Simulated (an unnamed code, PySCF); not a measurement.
# The cost of calculations on C4H8B2O

C4H8B2O (SMILES BOBCC#CC) has 15 atoms, and is taken here as neutral and with spin multiplicity 1.

Neighbour distances include: B–O 1.30 Å, C–C 1.20 to 1.45 Å, B–C 1.61 Å, C–H 1.09 to 1.10 Å. Single points, computed with the unnamed code. Each run used 4 threads of an Arm Neoverse V1.

| Method | Basis | Energy (hartree) | Wall time | Notes |
| --- | --- | --- | --- | --- |
| r²SCAN-D4 | def2-SVP (138 functions) | −281.78193 | 1.9 s | no search from other starts |
| HF | STO-3G (43 functions) | −276.89895 | 0.16 s |  |

No cost ratio is given, since the runs differ in settings.

Neighbour distances include: B–O 1.30 Å, C–C 1.20 to 1.45 Å, B–C 1.61 Å, C–H 1.09 to 1.10 Å. NMR calculation with field gradients and fields on a grid, computed with PySCF 2.14.0 (with in-house routines). Settings: pcSseg-1 (159 functions); density fitting; PBE0. Result: mean C shielding 140.8 ppm, mean H shielding 28.44 ppm, HOMO–LUMO gap 6.32 eV.

The r²SCAN-D4/def2-SVP run was launched with `dft run input.yaml --threads 4 --pin off --max-ram 7830MiB --events-out events.jsonl --progress --plain --runs-dir runs`.

Times are wall-clock times, each measured once on a host shared with other jobs, which makes it rough. The unnamed code was a development build of December 2026, and later builds may differ in speed. Unless noted, its times include a search for a lower state from other starts. The results hold for the settings shown, and need not be converged.
